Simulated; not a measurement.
# What PBE and HSE06 cost for Ga36CN35H

The system is a supercell of composition Ga36CN35H. A run at the HSE06 level (73 atoms, 1×1×1 shifted k mesh) needed 27 s, on one NVIDIA H100 GPU and 4 threads of an AMD EPYC 7R13 (Zen 3), building on an earlier run. Every run below took under a minute.

Cell: 73 atoms, edges of 9.656, 9.656 and 10.487 Å, angles of 90°, 90° and 120°, 11.60 Å³ per atom. Single points with forces, run with an electronic-structure code. Settings: no spin polarisation. Each one ran with one NVIDIA H100 GPU and 4 threads of an AMD EPYC 7R13 (Zen 3).

| Method | Basis | k mesh | Gap (eV) | Largest force (eV/Å) | Wall time | Notes |
| --- | --- | --- | --- | --- | --- | --- |
| PBE | PAW (an earlier set), 420 eV | 2×2×2 shifted | 2.70 | 0.148 | 13 s | started from an earlier run; also populations and analysis of states |
| r²SCAN | PAW (an earlier set), 500 eV | 2×2×2 shifted | 3.09 | 0.412 | 9.2 s |  |
| HSE06 | PAW (an earlier set), 420 eV | 1×1×1 shifted | 4.69 | 0.255 | 27 s | started from an earlier run; also populations and analysis of states |

No ratio to PBE is drawn for r²SCAN or HSE06, since the runs differ in settings.

Times are wall-clock times, each measured once on a shared host, where other jobs can slow it. Other jobs may have used the GPU too. The times of the program are those of a development build of December 2026. Gaps lie between the cell's highest filled and lowest empty level on the k mesh. The 1×1×1 mesh is coarse, and a denser one would cost more. Results belong to these settings; their convergence is not shown here.
